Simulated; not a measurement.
What PBE and CCSD(T) cost for C10H18Hf

C10H18Hf has 29 atoms, and is taken here as neutral and with spin multiplicity 1. A run at the CCSD(T)/def2-SVP level (262 basis functions) took 8.0 s, on one NVIDIA H100 GPU and 2 threads of an AMD EPYC 7R13 (Zen 3), building on an earlier run. Every run below took under ten seconds.

Neighbour distances: Hf–C 2.49 Å, C–C 1.43 to 1.50 Å, Hf–H 1.88 Å, C–H 1.11 Å. Single points, run with an electronic-structure code. Settings: no search from other starts; core potential; started from an earlier run. Hardware for each run: one NVIDIA H100 GPU and 2 threads of an AMD EPYC 7R13 (Zen 3).

Method     Basis                      Energy (hartree)  Correlation energy (hartree)  HOMO–LUMO gap (eV)  Dipole (D)  Wall time  Notes
PBE-D4     def2-SVP (262 functions)   −439.12825        –                             3.69                –           1.9 s
r²SCAN-D4  def2-TZVP (458 functions)  −439.84421        –                             4.05                –           3.0 s      density fitting
HSE06-D4   def2-TZVP (458 functions)  −439.55826        –                             4.83                2.61        3.8 s      density fitting; also forces
PBE0-D4    def2-SVP (262 functions)   −439.16540        –                             5.56                –           2.2 s
MP2        def2-TZVP (458 functions)  −438.72928        −1.97142                      –                   –           3.0 s      10 frozen orbitals
RPA@PBE    def2-TZVP (458 functions)  −439.81441        −3.17365                      –                   –           6.0 s      10 frozen orbitals
CCSD(T)    def2-SVP (262 functions)   −438.14706        −1.81909                      –                   –           8.0 s      10 frozen orbitals

No ratio to PBE-D4/def2-SVP is drawn for the higher levels, because of different settings or a start from an earlier run.

The CCSD(T)/def2-SVP run was launched with:
    dft run in.yaml --threads 2 --pin off --events-out ev --progress --plain --max-ram 22528MiB --backend cuda --devices 0, --max-vram 18GiB

Times are wall-clock times, each measured once on a shared host, where other jobs can slow it. Other jobs may have used the GPU too. The times of the program are those of a development build of December 2026. Results belong to these settings; their convergence is not shown here.
